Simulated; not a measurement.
P2S2: results and run times by method

P2S2 has 4 atoms, and is taken here with a charge of −1 and with spin multiplicity 4, which need not be its ground state. A run at the CCSD(T)/def2-TZVPD level (178 basis functions) took 54 s, on 4 threads of an AMD EPYC 7R43 (Zen 3), building on an earlier run.

Neighbour distances: P–S 1.97 Å, P–P 2.30 Å. Single points, computed with an electronic-structure code. Settings: unrestricted; no search from other starts. Hardware for each run: 4 threads of an AMD EPYC 7R43 (Zen 3).

Method     Basis                       Energy (hartree)  Correlation energy (hartree)  Wall time  Notes
PBE-D4     def2-TZVPD (178 functions)  −1478.58095       –                             1.9 s      started from an earlier run
r²SCAN-D4  def2-TZVPD (178 functions)  −1479.11741       –                             4.2 s      started from an earlier run
HF         STO-3G (36 functions)       −1459.98439       –                             0.25 s
B3LYP-D4   def2-TZVPD (178 functions)  −1479.29149       –                             3.3 s      started from an earlier run
HSE06-D4   def2-TZVPD (178 functions)  −1478.65752       –                             3.1 s      started from an earlier run
PBE0-D4    def2-TZVPD (178 functions)  −1478.68496       –                             3.2 s      started from an earlier run
PBE-QIDH   def2-TZVPD (178 functions)  −1478.31863       –                             5.0 s      20 frozen orbitals; started from an earlier run
RPA@PBE    def2-TZVPD (178 functions)  −1477.60849       −1.03263                      3.2 s      20 frozen orbitals; started from an earlier run
CCSD(T)    def2-TZVPD (178 functions)  −1477.32946       −0.68948                      54 s       20 frozen orbitals; started from an earlier run

No ratio to PBE-D4/def2-TZVPD is drawn for the higher levels, because of different settings or a start from an earlier run. The highest filled level lies above zero in at least one run, where the extra charge is then held only by the finite basis.

The CCSD(T)/def2-TZVPD run was launched with:
    dft run in.yaml --threads 4 --pin off --events-out ev --progress --plain --max-ram 3916MiB

Each time is the wall time of a single run on a shared host, where other jobs can slow it. The times of the program are those of a development build of December 2026. Results belong to these settings; their convergence is not shown here.
